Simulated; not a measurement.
The cost of calculations on HfH

HfH has 2 atoms, and is taken here as neutral and with spin multiplicity 6, which need not be its ground state. A run at the full CI/def2-TZVP level (46 basis functions) needed 83 s, on 1 thread of an Arm Neoverse V1.

Neighbour distances: Hf–H 1.86 Å. The geometry need not be a minimum. Single points, run with an electronic-structure code. Settings: core potential.

Method    Basis                      Energy (hartree)  Correlation energy (hartree)  Wall time  Hardware                                           Notes
PBE       def2-TZVP (46 functions)   −48.31711         –                             7.5 s      1 thread, Arm Neoverse V1                          unrestricted
r²SCAN    def2-TZVP (46 functions)   −48.32961         –                             20 s       1 thread, Arm Neoverse V1                          unrestricted
HF        def2-TZVP (46 functions)   −47.80769         –                             1.1 s      1 thread, Arm Neoverse V1                          unrestricted
B3LYP     def2-TZVP (46 functions)   −48.30764         –                             2.1 s      1 thread, Arm Neoverse V1                          unrestricted
PBE0      def2-TZVP (46 functions)   −48.28790         –                             1.7 s      1 thread, Arm Neoverse V1                          unrestricted
ωB97M-V   def2-TZVP (46 functions)   −48.19804         –                             21 s       1 thread, Arm Neoverse V1                          unrestricted
B2PLYP    def2-TZVP (46 functions)   −48.10791         –                             3.5 s      1 thread, Arm Neoverse V1                          4 frozen orbitals; unrestricted
RPA@PBE   def2-TZVP (46 functions)   −47.91756         −0.11949                      16 s       1 thread, Arm Neoverse V1                          4 frozen orbitals; unrestricted
CCSD(T)   def2-TZVP (46 functions)   −47.84589         −0.03820                      11 s       1 thread, Arm Neoverse V1                          4 frozen orbitals; unrestricted
CCSDT     def2-mTZVP (39 functions)  −47.80334         −0.01916                      14 s       1 thread, Arm Neoverse V1                          4 frozen orbitals; unrestricted
CCSDT(Q)  def2-TZVP (46 functions)   −47.84628         −0.03859                      20 s       1 thread, Arm Neoverse V1                          4 frozen orbitals; unrestricted
full CI   def2-TZVP (46 functions)   −47.84229         –                             83 s       1 thread, Arm Neoverse V1                          4 frozen orbitals; restricted open-shell
full CI   def2-TZVP (46 functions)   −47.84229         –                             57 s       1 × NVIDIA H100 + 1 thread, AMD EPYC 7R13 (Zen 3)  4 frozen orbitals; restricted open-shell

No ratio to PBE/def2-TZVP is drawn for the higher levels, because of different hardware or settings or searches for a lower state. CCSDT(Q)/def2-TZVP lies 0.39 millihartree below CCSD(T)/def2-TZVP.

The full CI/def2-TZVP (CPU) run was launched with:
    dft run in.yaml --threads 1 --pin off --events-out ev --progress --plain --max-ram 2393MiB

Each time is the wall time of a single run on a shared host, where other jobs can slow it. Other jobs may have used the GPU too. The times of the program are those of a development build of December 2026. Unless noted, its times include a search for a lower state from other starts. Results belong to these settings; their convergence is not shown here.
